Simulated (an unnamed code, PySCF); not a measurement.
# What PBE and CCSD(T) cost for C3H11AlO

C3H11AlO has 16 atoms, and is taken here as neutral and with spin multiplicity 1. A run at the CCSD(T)/def2-TZVPP level (320 basis functions) needed 4.2 min in the unnamed code, on 8 threads of an Arm Neoverse V1.

Neighbour distances: Al–O 1.71 Å, Al–C 1.95 to 1.96 Å, O–H 0.96 Å, C–H 1.09 to 1.10 Å. No bond of normal length joins C2H7AlO and CH4, which come within 2.72 Å. The geometry need not be a minimum. Single points, computed with the unnamed code. Hardware for each run: 8 threads of an Arm Neoverse V1.

| Method | Basis | Energy (hartree) | Correlation energy (hartree) | HOMO–LUMO gap (eV) | Wall time | Notes |
| --- | --- | --- | --- | --- | --- | --- |
| BLYP-D4 | def2-TZVPP (320 functions) | −438.68886 | – | – | 1.6 s |  |
| PBE-D4 | def2-TZVPP (320 functions) | −438.36499 | – | – | 1.6 s |  |
| B97M-V | def2-TZVPP (320 functions) | −438.68323 | – | – | 7.5 s |  |
| r²SCAN-D4 | def2-TZVPP (320 functions) | −438.61991 | – | – | 3.3 s |  |
| HF | STO-3G (40 functions) | −431.54010 | – | – | 0.10 s |  |
| B3LYP-D4 | def2-TZVPP (320 functions) | −438.81512 | – | – | 2.1 s |  |
| PBE0-D4 | def2-TZVPP (320 functions) | −438.41492 | – | 7.84 | 2.5 s |  |
| ωB97M-V | def2-TZVPP (320 functions) | −438.63278 | – | – | 7.0 s |  |
| PBE-QIDH | def2-TZVPP (320 functions) | −438.29734 | – | – | 4.7 s | 9 frozen orbitals |
| MP2 | def2-QZVPP (628 functions) | −437.91749 | −0.94762 | – | 23 s | 9 frozen orbitals |
| RPA@PBE | def2-TZVPP (320 functions) | −438.39963 | −1.49849 | – | 6.5 s | 9 frozen orbitals |
| CCSD(T) | def2-TZVPP (320 functions) | −437.92825 | −0.97564 | – | 4.2 min | 9 frozen orbitals |

At the same numerical settings on the same kind of machine, PBE-QIDH/def2-TZVPP took about 2.9 times as long as PBE-D4/def2-TZVPP, RPA@PBE/def2-TZVPP about 3.9 times and CCSD(T)/def2-TZVPP about 150 times. No ratio to PBE-D4/def2-TZVPP is drawn for MP2/def2-QZVPP, since the runs differ in settings.

Another geometry was used too. Neighbour distances include: Al–O 1.89 Å, Al–C 1.95 to 2.13 Å, Al–H 1.81 Å, O–H 0.96 to 1.18 Å. The geometry comes from a search for a transition state. Single points, run with PySCF 2.14.0. Settings: density fitting. Each one ran with 2 threads of an Intel Xeon Platinum 8375C (Ice Lake).

| Method | Basis | Energy (hartree) | Correlation energy (hartree) | HOMO–LUMO gap (eV) | Dipole (D) | Notes |
| --- | --- | --- | --- | --- | --- | --- |
| PBE-D4 | def2-TZVPP (320 functions) | −438.31654 | – | 5.71 | 1.61 |  |
| r²SCAN-D4 | def2-TZVPP (320 functions) | −438.56823 | – | 6.63 | 1.67 |  |
| PBE0-D4 | def2-TZVPP (320 functions) | −438.36302 | – | 7.80 | 1.65 |  |
| PBE-QIDH | def2-TZVPP (320 functions) | −438.24184 | – | – | – | 9 frozen orbitals |
| MP2 | def2-TZVPP (320 functions) | −437.78179 | −0.90895 | – | – | 9 frozen orbitals |
| CCSD(T) | def2-SVP (129 functions) | −437.37311 | −0.81442 | – | – | 9 frozen orbitals |

The CCSD(T)/def2-TZVPP run was launched with `dft run in.yaml --threads 8 --pin off --events-out ev --progress --plain --max-ram 19148MiB`.

Each time is the wall time of a single run on a host shared with other jobs, which makes it rough. The unnamed code was a development build of December 2026, and later builds may differ in speed. Unless noted, its times include a search for a lower state from other starts. The results hold for the settings shown, and need not be converged.
